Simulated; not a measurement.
# The cost of calculations on InSiNH6

InSiNH6 has 9 atoms, and is taken here as neutral and with spin multiplicity 1. A geometry optimisation at the PBE0/def2-mTZVP level (95 basis functions) finished in 29 s, on 2 threads of an AMD EPYC 9R45 (Zen 5).

Neighbour distances at the start include: In–Si 1.95 Å, In–N 1.84 Å, In–H 1.22 to 2.03 Å, Si–H 1.42 to 1.52 Å. Geometry optimisations, run with an electronic-structure code. Settings: core potential.
- PBE-D4 (def2-SVP, 88 functions): 38 s on 2 threads of an Arm Neoverse V1; energy −537.62014 hartree, dipole 1.60 D
- PBE0 (def2-mTZVP, 95 functions): 29 s on 2 threads of an AMD EPYC 9R45 (Zen 5); energy −537.80438 hartree, dipole 1.43 D

No ratio is drawn from the two times, since the runs differ in hardware and settings.

The PBE0/def2-mTZVP run was launched with `dft run input.yaml --threads 2 --pin off --max-ram 3072MiB --backend cpu --events-out ev --progress --plain --runs-dir out`.

Each time is the wall time of a single run on a shared host, where other jobs can slow it. The times of the program are those of a development build of December 2026. Unless noted, its times include a search for a lower state from other starts. Results belong to these settings; their convergence is not shown here.
